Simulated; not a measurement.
# What PBE and r²SCAN cost for Cu2Ge

The system is a crystal of composition Cu2Ge. A run at the r²SCAN level (3 atoms, 16×16×16 k mesh) took 2.4 min, on 1 thread of an Intel Xeon at 2.7 GHz. Every run below took under five minutes.

Cell: 3 atoms, space group Immm, edges of 4.477 Å, angles of 141.4°, 132.4° and 62.9°, 13.62 Å³ per atom. Single points with forces and stress, computed with an electronic-structure code. Settings: a 16×16×16 k mesh; no spin polarisation. Hardware for each run: 1 thread of an Intel Xeon at 2.7 GHz.
- PBE (plane waves to 420 eV with PAW; also bands on a path, DOS, Bader charges, populations and fields on a grid): 2.0 min; no gap, pressure 0.0 GPa, largest force 0.001 eV/Å
- r²SCAN (plane waves to 500 eV with PAW): 2.4 min; no gap, pressure −4.7 GPa, largest force 0.018 eV/Å

No ratio is drawn from the two times, since the runs differ in settings.

The r²SCAN run was launched with `dft run input.yaml --threads 1 --pin off --max-ram 2560MiB --backend cpu --events-out ev --progress --plain --runs-dir out`.

Times are wall-clock times, each measured once on a host shared with other jobs, which makes it rough. The program was a development build of December 2026, and later builds may differ in speed. Results belong to these settings; their convergence is not shown here.
